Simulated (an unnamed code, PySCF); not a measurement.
# The cost of calculations on C6H4BrF

C6H4BrF (SMILES Fc1cccc(Br)c1) has 12 atoms, and is taken here as neutral and with spin multiplicity 1. A run at the CCSD(T)/def2-SVP level (150 basis functions) finished in 2.1 min in the unnamed code, on 2 threads of an Arm Neoverse V1. Every run below took under five minutes.

Neighbour distances: C–Br 1.91 Å, C–F 1.34 Å, C–C 1.39 to 1.40 Å, C–H 1.09 Å. Single points, computed with the unnamed code. Each one ran with 2 threads of an Arm Neoverse V1.

| Method | Basis | Energy (hartree) | Correlation energy (hartree) | Wall time | Notes |
| --- | --- | --- | --- | --- | --- |
| MP2 | def2-TZVPP (321 functions) | −2902.96869 | −1.45965 | 27 s | 16 frozen orbitals |
| CCSD(T) | def2-SVP (150 functions) | −2902.08000 | −1.26296 | 2.1 min | 16 frozen orbitals |

No ratio is drawn from the two times, since the runs differ in settings.

Another geometry was used too. Neighbour distances: C–Br 1.89 Å, C–F 1.33 Å, C–C 1.39 Å, C–H 1.09 Å. TDDFT calculation with polarisability, run with PySCF 2.14.0 (with in-house routines). Settings: def2-SVPD (216 functions); density fitting; continuum solvent, acetonitrile; PBE0 (6 singlets). Result: lowest singlet excitation 5.24 eV, HOMO–LUMO gap 6.40 eV.

Another geometry was used too. Neighbour distances: C–Br 1.90 Å, C–F 1.34 Å, C–C 1.38 to 1.39 Å, C–H 1.08 Å. Single point, run with the unnamed code. Settings: def2-SVP (150 functions); no search from other starts. r²SCAN-D4 took 5.1 s on 2 threads of an Arm Neoverse V1. Result: energy −2904.30170 hartree, HOMO–LUMO gap 4.88 eV.

The CCSD(T)/def2-SVP run was launched with `dft run input.yaml --threads 2 --pin off --max-ram 5220MiB --events-out events.jsonl --progress --plain --runs-dir runs`.

Times are wall-clock times, each measured once on a shared host, where other jobs can slow it. The unnamed code was a development build of December 2026, and later builds may differ in speed. Unless noted, its times include a search for a lower state from other starts. The results hold for the settings shown, and need not be converged.
